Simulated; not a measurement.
# What PBE and CCSD(T) cost for CH10AlBSi2

CH10AlBSi2 (SMILES C[SiH2][B]([AlH2])[SiH3]) has 15 atoms, and is taken here as neutral and with spin multiplicity 1. A run at the CCSD(T)/def2-TZVPP level (328 basis functions) finished in 19 min, on 4 threads of an Arm Neoverse V2.

Neighbour distances include: Si–C 1.89 Å, B–Si 2.00 Å, Al–B 2.09 Å, Si–H 1.49 to 1.50 Å. Single points, computed with an electronic-structure code. Each run used 4 threads of an Arm Neoverse V2.

| Method | Basis | Energy (hartree) | Correlation energy (hartree) | HOMO–LUMO gap (eV) | Dipole (D) | Wall time | Notes |
| --- | --- | --- | --- | --- | --- | --- | --- |
| PBE-D4 | def2-TZVPP (328 functions) | −889.82702 | – | 2.18 | 0.94 | 3.9 s | also forces |
| r²SCAN-D4 | def2-TZVPP (328 functions) | −890.24606 | – | 2.60 | 0.93 | 7.5 s | also forces |
| B3LYP-D4 | def2-TZVPP (328 functions) | −890.47488 | – | 3.89 | 0.85 | 8.5 s | also forces |
| PBE0-D4 | def2-TZVPP (328 functions) | −889.92978 | – | 4.18 | – | 5.5 s |  |
| ωB97X-V | def2-TZVPP (328 functions) | −890.22712 | – | 8.61 | – | 13 s |  |
| B2PLYP | def2-TZVPP (328 functions) | −889.93422 | – | – | – | 10 s | 17 frozen orbitals |
| MP2 | def2-QZVPP (624 functions) | −888.83166 | −0.64947 | – | – | 43 s | 17 frozen orbitals |
| CCSD(T) | def2-TZVPP (328 functions) | −888.87368 | −0.71936 | – | – | 19 min | 17 frozen orbitals |

On like hardware and at like settings, r²SCAN-D4/def2-TZVPP took about 1.9 times as long as PBE-D4/def2-TZVPP, and B3LYP-D4/def2-TZVPP about 2.2 times. No ratio to PBE-D4/def2-TZVPP is drawn for the other higher levels, since the runs differ in settings.

The CCSD(T)/def2-TZVPP run was launched with `dft run in.yaml --threads 4 --pin off --events-out ev --progress --plain --max-ram 10444MiB`.

Times are wall-clock times, each measured once on a shared host, where other jobs can slow it. The times of the program are those of a development build of December 2026. Unless noted, its times include a search for a lower state from other starts. The results hold for the settings shown, and need not be converged.
